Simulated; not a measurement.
Rh5: results and run times by method

Rh5 has 5 atoms, and is taken here with a charge of −1 and with spin multiplicity 1. A run at the RPA@PBE/def2-TZVPD level (200 basis functions) needed 71 s, on 4 threads of an Arm Neoverse V2, building on an earlier run. Every run below took under five minutes.

Neighbour distances: Rh–Rh 2.44 to 3.31 Å. Single points, run with an electronic-structure code. Settings: def2-TZVPD (200 functions); no search from other starts; core potential; started from an earlier run. Hardware for each run: 4 threads of an Arm Neoverse V2.

Method      Energy (hartree)  Correlation energy (hartree)  HOMO–LUMO gap (eV)  Wall time  Notes
PBE-D4      −553.07608        –                             0.04                7.0 s      also forces
B97M-V      −552.81755        –                             0.03                59 s
r²SCAN-D4   −553.09162        –                             0.14                11 s
LC-ωPBE     −552.73141        –                             4.94                17 s
PBE0-D4     −552.74826        –                             1.43                8.5 s
r²SCANh-D4  −552.93842        –                             0.73                12 s
MP2         −551.02477        −2.74208                      –                   65 s       no frozen orbitals
RPA@PBE     −551.76645        −3.74269                      –                   71 s       no frozen orbitals

No ratio to PBE-D4 is drawn for the higher levels, since the runs differ in settings. The highest filled level lies above zero in at least one run, where the extra charge is then held only by the finite basis.

The RPA@PBE run was launched with:
    dft run in.yaml --threads 4 --pin off --events-out ev --progress --plain --max-ram 4787MiB

Times are wall-clock times, each measured once on a shared host, where other jobs can slow it. The times of the program are those of a development build of December 2026. The results hold for the settings shown, and need not be converged.
